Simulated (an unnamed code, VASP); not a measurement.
# LiBiSe2 at 6 levels of theory: results, times and hardware

The system is a crystal of composition LiBiSe2. A run at the G₀W₀@PBE level (4 atoms, 4×4×4 k mesh) took 9.8 min in the unnamed code, on 2 threads of an Arm Neoverse V1.

Cell: 4 atoms, space group R-3m, edges of 7.028 Å, angles of 34.1°, 24.30 Å³ per atom. Single points, run with the unnamed code. Settings: no spin polarisation.

| Method | Basis | k mesh | Gap (eV) | Pressure (GPa) | Largest force (eV/Å) | Wall time | Hardware | Notes |
| --- | --- | --- | --- | --- | --- | --- | --- | --- |
| PBE | PAW, 420 eV | 8×8×8 | 1.04 | 0.9 | 0.148 | 9.3 s | 2 threads, Arm Neoverse V1 | also forces, stress, bands on a path and fields on a grid |
| r²SCAN | PAW, 500 eV | 6×6×6 | 1.39 | 0.0 | 0.003 | 8.5 s | 2 threads, Arm Neoverse V1 | also forces and stress |
| HSE06 | PAW, 420 eV | 4×4×4 | 1.57 | −0.8 | 0.063 | 40 s | 4 threads, Arm Neoverse N1 | also forces and stress |
| G₀W₀@HSE06 | PAW, 420 eV | 4×4×4 | 1.78 | – | – | 17 min | 2 threads, Arm Neoverse V1 | 365 empty bands; screening to 140 eV; contour deformation |
| G₀W₀@PBE | PAW, 420 eV | 4×4×4 | 1.54 | – | – | 9.8 min | 2 threads, Arm Neoverse V1 | 365 empty bands; screening to 140 eV; contour deformation |

No ratio to PBE is drawn for the higher levels, since the runs differ in hardware or settings. The 1.78 eV of G₀W₀@HSE06 is a quasiparticle gap; its starting point has 1.57 eV.

Starting cell: 4 atoms, space group R-3m, edges of 7.040 Å, angles of 34.2°, 24.57 Å³ per atom. Relaxations of cell and atoms, computed with VASP 6.6.1. Settings: plane waves to 600 eV with PAW (Bi_d, Li_sv, Se); a 6×6×6 k mesh; no spin polarisation.

| Method | Relaxed volume (Å³/atom) | Gap (eV) |
| --- | --- | --- |
| PBEsol | 23.40 | 0.89 |
| r²SCAN | 24.17 | 1.38 |

The cell relaxes to 24.17 Å³ per atom with r²SCAN, against 23.40 with PBEsol.

The G₀W₀@PBE run was launched with `dft run input.yaml --threads 2 --pin off --max-ram 3686MiB --backend cpu --events-out ev --progress --plain --runs-dir out`.

Each time is the wall time of a single run on a shared host, where other jobs can slow it. The unnamed code was a development build of December 2026, and later builds may differ in speed. Gaps are read on the k mesh, which can miss the band edges. Results belong to these settings; their convergence is not shown here.
